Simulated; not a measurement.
The cost of calculations on C7B2

C7B2 has 9 atoms, and is taken here as neutral and with spin multiplicity 1. A run at the CCSD(T)/def2-SVP level (126 basis functions) needed 9.5 s, on 4 threads of an Intel Xeon 6975P-C (Granite Rapids), building on an earlier run. Every run below took under a minute.

Neighbour distances: C–C 1.24 to 1.38 Å, B–C 1.39 to 1.51 Å, B–B 1.87 Å. Single points, run with an electronic-structure code. Settings: no search from other starts. Hardware for each run: 4 threads of an Intel Xeon 6975P-C (Granite Rapids).

Method      Basis                      Energy (hartree)  Correlation energy (hartree)  HOMO–LUMO gap (eV)  Dipole (D)  Wall time  Notes
PBE-D4      def2-TZVP (279 functions)  −315.81233        –                             1.79                –           1.7 s      started from an earlier run
r²SCAN-D4   def2-TZVP (279 functions)  −316.01819        –                             1.97                2.96        3.2 s      started from an earlier run; also forces
HF          6-31G (81 functions)       −313.93168        –                             9.14                –           0.40 s
BHLYP-D4    def2-TZVP (279 functions)  −316.00359        –                             5.30                –           2.8 s      started from an earlier run
PBE0-D4     def2-TZVP (279 functions)  −315.80205        –                             3.56                –           3.2 s      started from an earlier run
r²SCANh-D4  def2-TZVP (279 functions)  −315.99320        –                             2.65                –           3.5 s      started from an earlier run
PBE-QIDH    def2-TZVP (279 functions)  −315.72435        –                             –                   –           5.5 s      9 frozen orbitals; started from an earlier run
MP2         def2-TZVP (279 functions)  −315.39134        −1.23120                      –                   –           12 s       9 frozen orbitals; started from an earlier run
RPA@PBE     def2-TZVP (279 functions)  −315.95705        −1.88422                      –                   –           5.0 s      9 frozen orbitals; started from an earlier run
CCSD(T)     def2-SVP (126 functions)   −314.93263        −1.11934                      –                   –           9.5 s      9 frozen orbitals; started from an earlier run

No ratio to PBE-D4/def2-TZVP is drawn for the higher levels, because of different settings or a start from an earlier run.

The CCSD(T)/def2-SVP run was launched with:
    dft run in.yaml --threads 4 --pin off --events-out ev --progress --plain --max-ram 4787MiB

Each time is the wall time of a single run on a host shared with other jobs, which makes it rough. The program was a development build of December 2026, and later builds may differ in speed. The results hold for the settings shown, and need not be converged.
